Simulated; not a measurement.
# TiRu3 at 2 levels of theory: results, times and hardware

The system is a crystal of composition TiRu3. A relaxation of cell and atoms at the r²SCAN level (8 atoms, 4×4×4 k mesh) needed 39 s, on 1 thread of a virtual AMD Turin (Zen 5). Every run below took under five minutes.

Starting cell: 8 atoms, space group Pm-3n, edges of 4.893 Å, angles of 90°, 14.65 Å³ per atom. Relaxations of cell and atoms, run with an electronic-structure code. Settings: no spin polarisation.
- PBE (plane waves to 420 eV with PAW; 8×8×8 mesh): 60 s on 1 thread of an Intel Xeon Platinum 8488C (Sapphire Rapids); relaxed volume 14.65 Å³/atom, no gap
- r²SCAN (plane waves to 500 eV with PAW; 4×4×4 mesh): 39 s on 1 thread of a virtual AMD Turin (Zen 5); relaxed volume 14.36 Å³/atom, no gap

No cost ratio is given, since the runs differ in hardware and settings.

The r²SCAN run was launched with `dft run input.yaml --threads 1 --pin off --max-ram 3072MiB --backend cpu --events-out ev --progress --plain --runs-dir out`.

Times are wall-clock times, each measured once on a shared host, where other jobs can slow it. The times of the program are those of a development build of December 2026. The results hold for the settings shown, and need not be converged.
